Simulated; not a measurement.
# The cost of calculations on CHCl2SiSn

CHCl2SiSn (SMILES Cl[SiH](Cl)[C]#[Sn]) has 6 atoms, and is taken here as neutral and with spin multiplicity 2. A run at the r²SCAN-D4/def2-SVP level (99 basis functions) took 7.8 s, on 2 threads of an Arm Neoverse V2.

Neighbour distances: Sn–C 2.00 Å, Si–Cl 2.03 Å, Si–C 1.85 Å, Si–H 1.46 Å. Single points, computed with an electronic-structure code. Settings: unrestricted. Each one ran with 2 threads of an Arm Neoverse V2.
- r²SCAN-D4 (def2-SVP, 99 functions; no search from other starts; core potential): 7.8 s; energy −1462.46841 hartree
- HF (STO-3G, 60 functions): 16 s; energy −7196.05812 hartree

No ratio is drawn from the two times, since the runs differ in settings. ⟨S²⟩ of the unrestricted determinant reaches 1.55, against 0.75 for a pure spin state.

The r²SCAN-D4/def2-SVP run was launched with `dft run input.yaml --threads 2 --pin off --max-ram 4350MiB --events-out events.jsonl --progress --plain --runs-dir runs`.

Each time is the wall time of a single run on a host shared with other jobs, which makes it rough. The program was a development build of December 2026, and later builds may differ in speed. Unless noted, its times include a search for a lower state from other starts. The results hold for the settings shown, and need not be converged.
